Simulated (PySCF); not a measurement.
# Timings for C6H8AlNS: CAM-B3LYP and PBE0

C6H8AlNS (SMILES CC#[N+][AlH2-][c]1cccs1) has 17 atoms, and is taken here as neutral and with spin multiplicity 1. An NMR calculation at the PBE0/pcSseg-1 level (207 basis functions) finished in 34 s in PySCF, on 1 thread of an Arm Neoverse V1. Every run below took under five minutes.

Neighbour distances include: C–S 1.72 to 1.73 Å, Al–N 2.04 Å, Al–C 1.97 Å, C–N 1.15 Å. TDDFT calculation with polarisability, computed with PySCF 2.14.0 (with in-house routines). Settings: def2-SVPD (255 functions); density fitting; continuum solvent, acetonitrile. CAM-B3LYP (6 singlets) took 70 s on 1 thread of an Arm Neoverse V1. Result: lowest singlet excitation 5.47 eV, HOMO–LUMO gap 8.36 eV.

The geometry is the same as above. NMR calculation, run with PySCF 2.14.0 (with in-house routines). Settings: pcSseg-1 (207 functions); density fitting; continuum solvent, chloroform. PBE0 took 34 s on 1 thread of an Arm Neoverse V1. Result: mean C shielding 67.6 ppm, mean H shielding 26.53 ppm, HOMO–LUMO gap 6.00 eV.

Times are wall-clock times, each measured once on a host shared with other jobs, which makes it rough. The results hold for the settings shown, and need not be converged.
